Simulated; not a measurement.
# The cost of calculations on C3H8AlFO

C3H8AlFO has 14 atoms, and is taken here with a charge of +1 and with spin multiplicity 2. A run at the CCSD(T)/def2-TZVPP level (309 basis functions) took 42 s, on one NVIDIA H100 GPU and 2 threads of an AMD EPYC 7R13 (Zen 3). Every run below took under a minute.

Neighbour distances include: Al–F 1.65 Å, Al–O 1.67 Å, C–O 1.41 Å, C–C 1.51 to 1.52 Å. Single points, run with an electronic-structure code. Settings: unrestricted. Hardware for each run: one NVIDIA H100 GPU and 2 threads of an AMD EPYC 7R13 (Zen 3).

| Method | Basis | Energy (hartree) | Correlation energy (hartree) | Wall time | Notes |
| --- | --- | --- | --- | --- | --- |
| PBE-D4 | def2-TZVPP (309 functions) | −536.04423 | – | 11 s |  |
| r²SCAN-D4 | def2-TZVPP (309 functions) | −536.33948 | – | 11 s |  |
| B3LYP-D4 | def2-TZVPP (309 functions) | −536.55573 | – | 6.5 s |  |
| PBE0-D4 | def2-TZVPP (309 functions) | −536.07608 | – | 7.5 s |  |
| ωB97M-V | def2-TZVPP (309 functions) | −536.37273 | – | 25 s |  |
| B2PLYP | def2-TZVPP (309 functions) | −536.17424 | – | 17 s | 10 frozen orbitals |
| MP2 | def2-QZVPP (595 functions) | −535.52567 | −1.10638 | 17 s | 10 frozen orbitals |
| CCSD(T) | def2-TZVPP (309 functions) | −535.52465 | −1.12732 | 42 s | 10 frozen orbitals |

No ratio to PBE-D4/def2-TZVPP is drawn for the higher levels, because of different settings or searches for a lower state.

The CCSD(T)/def2-TZVPP run was launched with `dft run in.yaml --threads 2 --pin off --events-out ev --progress --plain --max-ram 32768MiB --backend cuda --devices 0, --max-vram 18GiB`.

Times are wall-clock times, each measured once on a shared host, where other jobs can slow it. Other jobs may have used the GPU too. The program was a development build of December 2026, and later builds may differ in speed. Unless noted, its times include a search for a lower state from other starts. Results belong to these settings; their convergence is not shown here.
